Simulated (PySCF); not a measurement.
The cost of calculations on EuB3H14O

EuB3H14O has 19 atoms, and is taken here with a charge of −1 and with spin multiplicity 1. A run at the M06-L level (157 basis functions) finished in 16 s in PySCF, on 4 threads of an Arm Neoverse V1, building on an earlier run. Every run below took under a minute.

Neighbour distances include: Eu–O 2.64 Å, Eu–B 2.70 to 2.76 Å, Eu–H 2.53 to 2.81 Å, O–H 0.97 Å. Single points with forces, run with PySCF 2.14.0. Settings: Eu lcecp-0-SVP with ECP53, B def2-SVP, H def2-SVP, O def2-SVP (157 functions); density fitting; 7 f electrons in the core, outside the multiplicity; started from an earlier run. Each one ran with 4 threads of an Arm Neoverse V1.

Method  Energy (hartree)  HOMO–LUMO gap (eV)  Wall time
M06-L   −187.60577        6.39                16 s
TPSS    −187.65682        5.94                17 s

No ratio is drawn from the two times, because of a start from an earlier run.

The M06-L run was launched with:
    OMP_NUM_THREADS=4 python run.py

Times are wall-clock times, each measured once on a host shared with other jobs, which makes it rough. The results hold for the settings shown, and need not be converged.
